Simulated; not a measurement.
C2H7CuSn at 2 levels of theory: results, times and hardware

C2H7CuSn has 11 atoms, and is taken here as neutral and with spin multiplicity 1. A run at the r²SCAN-D4/def2-SVP level (120 basis functions) took 2.6 s, on 2 threads of an Arm Neoverse V2.

Neighbour distances include: Cu–Sn 2.54 Å, Cu–C 1.99 Å, C–C 1.53 Å, Sn–H 1.80 Å. Single points, computed with an electronic-structure code. Each one ran with 2 threads of an Arm Neoverse V2.

Method     Basis                     Energy (hartree)  Wall time  Notes
r²SCAN-D4  def2-SVP (120 functions)  −1934.92899       2.6 s      no search from other starts; core potential
HF         STO-3G (62 functions)     −7662.42285       6.3 s

No ratio is drawn from the two times, since the runs differ in settings.

The r²SCAN-D4/def2-SVP run was launched with:
    dft run input.yaml --threads 2 --pin off --max-ram 4350MiB --events-out events.jsonl --progress --plain --runs-dir runs

Times are wall-clock times, each measured once on a host shared with other jobs, which makes it rough. The program was a development build of December 2026, and later builds may differ in speed. Unless noted, its times include a search for a lower state from other starts. Results belong to these settings; their convergence is not shown here.
